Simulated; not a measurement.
# The cost of calculations on Ti3Si3

Ti3Si3 has 6 atoms, and is taken here with a charge of −1 and with spin multiplicity 2. A run at the PBE0-D4/def2-TZVPD level (273 basis functions) finished in 53 s, on 4 threads of an AMD EPYC 7B13 (Zen 3). Every run below took under five minutes.

Neighbour distances: Ti–Ti 2.40 to 3.02 Å, Ti–Si 2.41 to 2.54 Å, Si–Si 2.46 Å. Single points, run with an electronic-structure code. Settings: def2-TZVPD (273 functions); unrestricted; no search from other starts. Hardware for each run: 4 threads of an AMD EPYC 7B13 (Zen 3).

| Method | Energy (hartree) | Wall time | Notes |
| --- | --- | --- | --- |
| PBE-D4 | −3415.83637 | 21 s | started from an earlier run |
| r²SCAN-D4 | −3416.70898 | 86 s | started from an earlier run |
| PBE0-D4 | −3415.87462 | 53 s |  |

No ratio to PBE-D4 is drawn for r²SCAN-D4 or PBE0-D4, because of different settings or a start from an earlier run. The highest filled level lies above zero in at least one run, where the extra charge is then held only by the finite basis. ⟨S²⟩ of the unrestricted determinant reaches 1.64, against 0.75 for a pure spin state.

The PBE0-D4 run was launched with `dft run in.yaml --threads 4 --pin off --events-out ev --progress --plain --max-ram 4787MiB`.

Times are wall-clock times, each measured once on a shared host, where other jobs can slow it. The program was a development build of December 2026, and later builds may differ in speed. Results belong to these settings; their convergence is not shown here.
